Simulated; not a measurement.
# What r²SCAN and CCSD(T) cost for C4H8BClO

C4H8BClO (SMILES BC1CC(Cl)CO1) has 15 atoms, and is taken here as neutral and with spin multiplicity 1. A run at the CCSD(T)/def2-SVP level (142 basis functions) took 15 s, on 2 threads of an Intel Xeon 6975P-C (Granite Rapids).

Neighbour distances include: C–Cl 1.80 Å, C–O 1.39 to 1.44 Å, C–C 1.52 to 1.54 Å, B–C 1.51 Å. Single points, computed with an electronic-structure code. Each run used 2 threads of an Intel Xeon 6975P-C (Granite Rapids).
- MP2 (def2-TZVPP, 340 functions; 11 frozen orbitals): 9.0 s; energy −716.43158 hartree, correlation energy −1.20205 hartree
- CCSD(T) (def2-SVP, 142 functions; 11 frozen orbitals): 15 s; energy −715.84151 hartree, correlation energy −1.05917 hartree

No cost ratio is given, since the runs differ in settings.

Another geometry was used too. Neighbour distances include: C–Cl 1.78 Å, C–O 1.41 to 1.44 Å, C–C 1.52 to 1.54 Å, B–C 1.57 Å. Single point, run with an electronic-structure code. Settings: def2-SVP (142 functions); no search from other starts. r²SCAN-D4 took 1.8 s on 2 threads of an Intel Xeon 6975P-C (Granite Rapids). Result: energy −716.95106 hartree, HOMO–LUMO gap 3.70 eV.

The CCSD(T)/def2-SVP run was launched with `dft run input.yaml --threads 2 --pin off --max-ram 5220MiB --events-out events.jsonl --progress --plain --runs-dir runs`.

Each time is the wall time of a single run on a host shared with other jobs, which makes it rough. The program was a development build of December 2026, and later builds may differ in speed. Unless noted, its times include a search for a lower state from other starts. The results hold for the settings shown, and need not be converged.
